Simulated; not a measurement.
# CH7NSn at 5 levels of theory: results, times and hardware

CH7NSn has 10 atoms, and is taken here with a charge of −1 and with spin multiplicity 2. A run at the MP2/def2-SVP level (89 basis functions) finished in 2.1 s, on 1 thread of an Arm Neoverse V1. Every run below took under ten seconds.

Neighbour distances include: Sn–N 2.14 Å, C–N 1.44 Å, Sn–H 1.80 to 1.90 Å, N–H 1.02 Å. Single points, computed with an electronic-structure code. Settings: def2-SVP (89 functions); unrestricted; core potential. Each one ran with 1 thread of an Arm Neoverse V1.

| Method | Energy (hartree) | Correlation energy (hartree) | Wall time | Notes |
| --- | --- | --- | --- | --- |
| PBE | −311.08856 | – | 4.2 s |  |
| r²SCAN | −311.24632 | – | 9.0 s |  |
| HF | −309.57293 | – | 1.9 s |  |
| B3LYP | −311.30520 | – | 5.4 s |  |
| MP2 | −310.02239 | −0.44947 | 2.1 s | 6 frozen orbitals |

No ratio to PBE is drawn for r²SCAN, B3LYP or MP2, because of searches for a lower state.

The MP2 run was launched with `dft run in.yaml --threads 1 --pin off --max-ram 3480MiB --events-out events.jsonl --progress --plain --runs-dir runs`.

Times are wall-clock times, each measured once on a shared host, where other jobs can slow it. The times of the program are those of a development build of December 2026. Unless noted, its times include a search for a lower state from other starts. Results belong to these settings; their convergence is not shown here.
